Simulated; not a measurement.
# The cost of calculations on BeRu3

The system is a crystal of composition BeRu3. A relaxation of cell and atoms at the r²SCAN level (4 atoms, 12×12×12 k mesh) finished in 64 s, on 1 thread of a virtual AMD Turin (Zen 5).

Starting cell: 4 atoms, space group Pm-3m, edges of 3.709 Å, angles of 90°, 12.76 Å³ per atom. Relaxations of cell and atoms, computed with an electronic-structure code. Settings: a 12×12×12 k mesh; no spin polarisation.

| Method | Basis | Relaxed volume (Å³/atom) | Gap (eV) | Wall time | Hardware | Notes |
| --- | --- | --- | --- | --- | --- | --- |
| PBE | PAW, 420 eV | 12.84 | none | 33 s | 1 thread, Arm Neoverse V1 | also fields on a grid |
| r²SCAN | PAW, 500 eV | 12.59 | none | 64 s | 1 thread, virtual AMD Turin (Zen 5) |  |

No ratio is drawn from the two times, since the runs differ in hardware and settings.

The r²SCAN run was launched with `dft run input.yaml --threads 1 --pin off --max-ram 3072MiB --backend cpu --events-out ev --progress --plain --runs-dir out`.

Each time is the wall time of a single run on a host shared with other jobs, which makes it rough. The times of the program are those of a development build of December 2026. The results hold for the settings shown, and need not be converged.
